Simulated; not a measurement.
# AlGeSiH5 at 2 levels of theory: results, times and hardware

AlGeSiH5 has 8 atoms, and is taken here as neutral and with spin multiplicity 3, which need not be its ground state. A run at the r²SCAN-D4/def2-SVP level (93 basis functions) needed 3.9 s, on 2 threads of an Intel Xeon Platinum 8259CL (Cascade Lake). Every run below took under ten seconds.

Neighbour distances include: Ge–Si 2.48 Å, Al–Ge 2.62 Å, Al–Si 2.51 Å, Si–H 1.49 Å. Single points, run with an electronic-structure code. Settings: unrestricted. Each run used 2 threads of an Intel Xeon Platinum 8259CL (Cascade Lake).
- r²SCAN-D4 (def2-SVP, 93 functions; no search from other starts): 3.9 s; energy −2611.35154 hartree
- HF (STO-3G, 41 functions): 0.52 s; energy −2579.13562 hartree

No ratio is drawn from the two times, since the runs differ in settings.

The r²SCAN-D4/def2-SVP run was launched with `dft run input.yaml --threads 2 --pin off --max-ram 4350MiB --events-out events.jsonl --progress --plain --runs-dir runs`.

Times are wall-clock times, each measured once on a shared host, where other jobs can slow it. The times of the program are those of a development build of December 2026. Unless noted, its times include a search for a lower state from other starts. Results belong to these settings; their convergence is not shown here.
